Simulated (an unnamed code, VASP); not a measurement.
How long does HSE06 take for In27P26S?

The system is a supercell of composition In27P26S. A run at the HSE06 level (54 atoms, 1×1×1 shifted k mesh) took 1.9 min in the unnamed code, on one NVIDIA H100 GPU and 2 threads of an AMD EPYC 7R13 (Zen 3), building on an earlier run.

Cell: 54 atoms, edges of 12.533 Å, angles of 60°, 25.78 Å³ per atom. Single points with forces, computed with the unnamed code. Settings: spin-polarised; total moment held. Hardware for each run: one NVIDIA H100 GPU and 2 threads of an AMD EPYC 7R13 (Zen 3).

Method  Basis                         k mesh         Gap (eV)  Largest force (eV/Å)  Net moment (μB)  Wall time  Notes
r²SCAN  PAW (an earlier set), 500 eV  2×2×2 shifted  none      0.129                 1.00             11 s
HSE06   PAW (an earlier set), 420 eV  1×1×1 shifted  –         0.093                 –                1.9 min    started from an earlier run; also populations, field gradients and analysis of states

No cost ratio is given, since the runs differ in settings. At one k point in this cell, the results of HSE06 may be off.

Another structure of this composition, at the start: 54 atoms, edges of 12.433 Å, angles of 60°, 25.17 Å³ per atom. Relaxation of the atoms, run with VASP 6.6.1. Further output: populations. Settings: plane waves to 450 eV with PAW (In_d, P, S); a 1×1×1 k mesh; spin-polarised; PBE.

Times are wall-clock times, each measured once on a shared host, where other jobs can slow it. Other jobs may have used the GPU too. The times of the unnamed code are those of a development build of December 2026. With spin, its times can include a search for a lower state. The results hold for the settings shown, and need not be converged.
